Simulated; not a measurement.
# What PBEsol and HSE06 cost for Al11BN12

The system is a periodic cell of composition Al11BN12. A run at the HSE06 level (96 atoms, 1×1×1 k mesh) needed 66 s, on one NVIDIA H100 GPU and 2 threads of an AMD EPYC 7R13 (Zen 3). Every run below took under five minutes.

Cell: 96 atoms, space group P1, edges of 9.226, 10.617 and 9.831 Å, angles of 90°, 10.03 Å³ per atom. Single point with forces, populations, fields on a grid and analysis of states, computed with an electronic-structure code. Settings: plane waves to 420 eV with PAW; a 1×1×1 k mesh; no spin polarisation. HSE06 took 66 s on one NVIDIA H100 GPU and 2 threads of an AMD EPYC 7R13 (Zen 3). Result: gap 5.60 eV, largest force 0.218 eV/Å.

Starting cell: 96 atoms, space group P1, edges of 9.187, 10.608 and 9.827 Å, angles of 90°, 9.98 Å³ per atom. Relaxation of the atoms and part of the cell, run with an electronic-structure code. Further output: populations. Settings: plane waves to 420 eV with PAW; a 1×1×1 shifted k mesh; no spin polarisation; symmetry off. PBEsol took 38 s on one NVIDIA H100 GPU and 2 threads of an AMD EPYC 7R13 (Zen 3). Result: relaxed volume 10.03 Å³/atom, gap 4.99 eV.

The HSE06 run was launched with `dft run in.yaml --threads 2 --pin off --max-ram 30400MiB --runs-dir r --events-out ev --progress --plain --backend cuda --devices 0, --max-vram 18GiB`.

Times are wall-clock times, each measured once on a host shared with other jobs, which makes it rough. Other jobs may have used the GPU too. The times of the program are those of a development build of December 2026. Gaps are read on the k mesh, which can miss the band edges. Results belong to these settings; their convergence is not shown here.
